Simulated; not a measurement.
# TiB at 3 levels of theory: results, times and hardware

The system is a crystal of composition TiB. A relaxation of cell and atoms at the r²SCAN level (4 atoms, 14×14×14 k mesh) finished in 3.0 min, on 1 thread of an Arm Neoverse V1. Every run below took under five minutes.

Starting cell: 4 atoms, space group Cmcm, edges of 4.550, 4.550 and 3.054 Å, angles of 90°, 90° and 137.7°, 10.64 Å³ per atom. Relaxations of cell and atoms, computed with an electronic-structure code. Settings: a 14×14×14 k mesh; no spin polarisation. Each run used 1 thread of an Arm Neoverse V1.

| Method | Basis | Relaxed volume (Å³/atom) | Gap (eV) | Wall time |
| --- | --- | --- | --- | --- |
| PBE-D3(BJ) | PAW, 420 eV | 10.27 | none | 2.6 min |
| PBEsol | PAW, 420 eV | 10.38 | none | 2.9 min |
| r²SCAN | PAW, 500 eV | 10.58 | none | 3.0 min |

No ratio to PBE-D3(BJ) is drawn for r²SCAN, since the runs differ in settings.

The r²SCAN run was launched with `dft run input.yaml --threads 1 --pin off --max-ram 2560MiB --backend cpu --events-out ev --progress --plain --runs-dir out`.

Times are wall-clock times, each measured once on a host shared with other jobs, which makes it rough. The times of the program are those of a development build of December 2026. Results belong to these settings; their convergence is not shown here.
